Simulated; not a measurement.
Ge2H5SF at 11 levels of theory: results, times and hardware

Ge2H5SF (SMILES [F][GeH2][S][GeH3]) has 9 atoms, and is taken here as neutral and with spin multiplicity 1. A run at the CCSD(T)/def2-TZVPP level (239 basis functions) finished in 3.4 min, on 4 threads of an Arm Neoverse V2. Every run below took under five minutes.

Neighbour distances: Ge–S 2.19 to 2.24 Å, Ge–F 1.74 Å, Ge–H 1.53 to 1.54 Å. Single points, run with an electronic-structure code. Hardware for each run: 4 threads of an Arm Neoverse V2.

Method        Basis                       Energy (hartree)  Correlation energy (hartree)  HOMO–LUMO gap (eV)  Dipole (D)  Wall time  Notes
BLYP-D4       def2-TZVPP (239 functions)  −4655.28663       –                             5.11                –           1.9 s
revPBE-D4     def2-TZVPP (239 functions)  −4654.77001       –                             5.25                –           1.9 s
B97M-V        def2-TZVPP (239 functions)  −4654.27540       –                             5.84                –           7.5 s
r²SCAN-D4     def2-TZVPP (239 functions)  −4655.09871       –                             5.78                1.61        4.6 s      also forces
CAM-B3LYP-D4  def2-TZVPP (239 functions)  −4655.41607       –                             9.57                –           3.8 s
HSE06-D4      def2-TZVPP (239 functions)  −4654.41653       –                             6.51                –           3.7 s
PBE0-D4       def2-TZVPP (239 functions)  −4654.42769       –                             7.28                –           3.6 s
PBE-QIDH      def2-TZVPP (239 functions)  −4653.67341       –                             –                   –           6.0 s      24 frozen orbitals
MP2           def2-QZVPP (455 functions)  −4652.36758       −1.51178                      –                   –           22 s       24 frozen orbitals
RPA@PBE       def2-TZVPP (239 functions)  −4652.17400       −1.50729                      –                   –           4.5 s      24 frozen orbitals
CCSD(T)       def2-TZVPP (239 functions)  −4651.76560       −1.01052                      –                   –           3.4 min    24 frozen orbitals

At the same numerical settings on the same kind of machine, PBE-QIDH/def2-TZVPP took about 3.2 times as long as BLYP-D4/def2-TZVPP, RPA@PBE/def2-TZVPP about 2.4 times and CCSD(T)/def2-TZVPP about 110 times. No ratio to BLYP-D4/def2-TZVPP is drawn for r²SCAN-D4/def2-TZVPP or MP2/def2-QZVPP, since the runs differ in settings.

The CCSD(T)/def2-TZVPP run was launched with:
    dft run in.yaml --threads 4 --pin off --events-out ev --progress --plain --max-ram 10444MiB

Each time is the wall time of a single run on a shared host, where other jobs can slow it. The program was a development build of December 2026, and later builds may differ in speed. Unless noted, its times include a search for a lower state from other starts. The results hold for the settings shown, and need not be converged.
